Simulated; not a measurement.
# The cost of calculations on TiBr2Cl2

TiBr2Cl2 has 5 atoms, and is taken here with a charge of −1 and with spin multiplicity 2. A run at the PBE0-D4/def2-TZVPD level (254 basis functions) finished in 88 s, on 2 threads of an AMD EPYC 7R13 (Zen 3). Every run below took under five minutes.

Neighbour distances: Ti–Br 2.33 Å, Ti–Cl 2.17 Å. Single points, run with an electronic-structure code. Settings: def2-TZVPD (254 functions); unrestricted; no search from other starts. Hardware for each run: 2 threads of an AMD EPYC 7R13 (Zen 3).
- PBE-D4 (started from an earlier run): 28 s; energy −6917.21561 hartree
- PBE0-D4: 88 s; energy −6917.48620 hartree
- r²SCANh-D4 (started from an earlier run): 1.7 min; energy −6918.45241 hartree

No ratio to PBE-D4 is drawn for PBE0-D4 or r²SCANh-D4, because of different settings or a start from an earlier run. The highest filled level lies above zero in at least one run, where the extra charge is then held only by the finite basis.

The PBE0-D4 run was launched with `dft run in.yaml --threads 2 --pin off --events-out ev --progress --plain --max-ram 32768MiB --backend cpu`.

Each time is the wall time of a single run on a host shared with other jobs, which makes it rough. The times of the program are those of a development build of December 2026. The results hold for the settings shown, and need not be converged.
